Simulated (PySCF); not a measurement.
# How long does PBE0 take for C6H14P2?

C6H14P2 (SMILES C=CP(CC)P(C)C) has 22 atoms, and is taken here as neutral and with spin multiplicity 1. An NMR calculation at the PBE0/pcSseg-1 level (220 basis functions) finished in 64 s in PySCF, on 1 thread of an Arm Neoverse V1. Every run below took under five minutes.

Neighbour distances: P–P 2.24 Å, C–P 1.83 to 1.87 Å, C–C 1.34 to 1.52 Å, C–H 1.09 to 1.10 Å. NMR calculations, computed with PySCF 2.14.0 (with in-house routines). Settings: pcSseg-1 (220 functions); density fitting. Each run used 1 thread of an Arm Neoverse V1.

| Method | Mean C shielding (ppm) | Mean H shielding (ppm) | HOMO–LUMO gap (eV) | Wall time | Notes |
| --- | --- | --- | --- | --- | --- |
| PBE0 | 125.2 | 29.07 | 5.52 | 64 s | also field gradients |
| ωB97X-D | 125.5 | 29.22 | 9.07 | 1.7 min |  |

No cost ratio is given, since the runs differ in settings.

Each time is the wall time of a single run on a shared host, where other jobs can slow it. Results belong to these settings; their convergence is not shown here.
